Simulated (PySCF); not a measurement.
# C6H17FGe2Si2 at 2 levels of theory: results, times and hardware

C6H17FGe2Si2 (SMILES C=C[SiH]1[CH2][GeH2][CH2][GeH2][CH2][SiH](F)C1) has 28 atoms, and is taken here as neutral and with spin multiplicity 1. An NMR calculation at the mPW1PW91/6-31G* level (232 basis functions) took 87 s in PySCF, on 1 thread of an Arm Neoverse V1.

Neighbour distances include: Ge–C 1.97 to 1.98 Å, Si–F 1.62 Å, Si–C 1.89 to 1.91 Å, C–C 1.32 Å. NMR calculations, run with PySCF 2.14.0 (with in-house routines). Settings: 6-31G* (232 functions); density fitting. Each one ran with 1 thread of an Arm Neoverse V1.
- BP86: 2.1 min; mean C shielding 147.6 ppm, mean H shielding 29.33 ppm, HOMO–LUMO gap 5.36 eV
- mPW1PW91: 87 s; mean C shielding 152.3 ppm, mean H shielding 29.54 ppm, HOMO–LUMO gap 7.54 eV

On like hardware and at like settings, mPW1PW91 took about 0.68 times as long as BP86. A ratio under one can come from fewer iterations or a quieter host.

Each time is the wall time of a single run on a host shared with other jobs, which makes it rough. Results belong to these settings; their convergence is not shown here.
